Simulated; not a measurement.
# What PBE and PBE0 cost for Ag4H5

Ag4H5 has 9 atoms, and is taken here as neutral and with spin multiplicity 2. A run at the PBE0-D4/def2-TZVPD level (205 basis functions) took 11 s, on 4 threads of an Arm Neoverse V2, building on an earlier run.

Neighbour distances: Ag–Ag 2.82 to 2.84 Å, Ag–H 1.66 to 1.79 Å. Single points, computed with an electronic-structure code. Settings: def2-TZVPD (205 functions); unrestricted; no search from other starts; core potential; started from an earlier run. Hardware for each run: 4 threads of an Arm Neoverse V2.
- PBE-D4: 6.0 s; energy −590.99514 hartree
- r²SCAN-D4: 15 s; energy −591.14359 hartree
- PBE0-D4: 11 s; energy −590.89478 hartree

No ratio to PBE-D4 is drawn for r²SCAN-D4 or PBE0-D4, because of a start from an earlier run.

The PBE0-D4 run was launched with `dft run in.yaml --threads 4 --pin off --events-out ev --progress --plain --max-ram 3916MiB`.

Each time is the wall time of a single run on a host shared with other jobs, which makes it rough. The times of the program are those of a development build of December 2026. The results hold for the settings shown, and need not be converged.
